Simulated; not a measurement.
# Timings for W31SiSe63: r²SCAN and HSE06

The system is a supercell of composition W31SiSe63 with a charge of +2 per cell. A run at the HSE06 level (95 atoms, 1×1×1 shifted k mesh) needed 1.8 min, on one NVIDIA H100 GPU and 4 threads of an AMD EPYC 7R13 (Zen 3). Every run below took under five minutes.

Cell: 95 atoms, edges of 13.000, 13.000 and 12.826 Å, angles of 90°, 90° and 120°, 19.76 Å³ per atom. Single points with forces, computed with an electronic-structure code. Settings: a 1×1×1 shifted k mesh; no spin polarisation. Each run used one NVIDIA H100 GPU and 4 threads of an AMD EPYC 7R13 (Zen 3).
- r²SCAN (plane waves to 500 eV with PAW (an earlier set)): 12 s; gap 0.20 eV, largest force 0.406 eV/Å
- HSE06 (plane waves to 420 eV with PAW (an earlier set)): 1.8 min; largest force 0.600 eV/Å

No cost ratio is given, since the runs differ in settings. At one k point in this cell, the results of HSE06 may be off.

Times are wall-clock times, each measured once on a shared host, where other jobs can slow it. Other jobs may have used the GPU too. The program was a development build of December 2026, and later builds may differ in speed. Gaps lie between the cell's highest filled and lowest empty level on the k mesh. The results hold for the settings shown, and need not be converged.
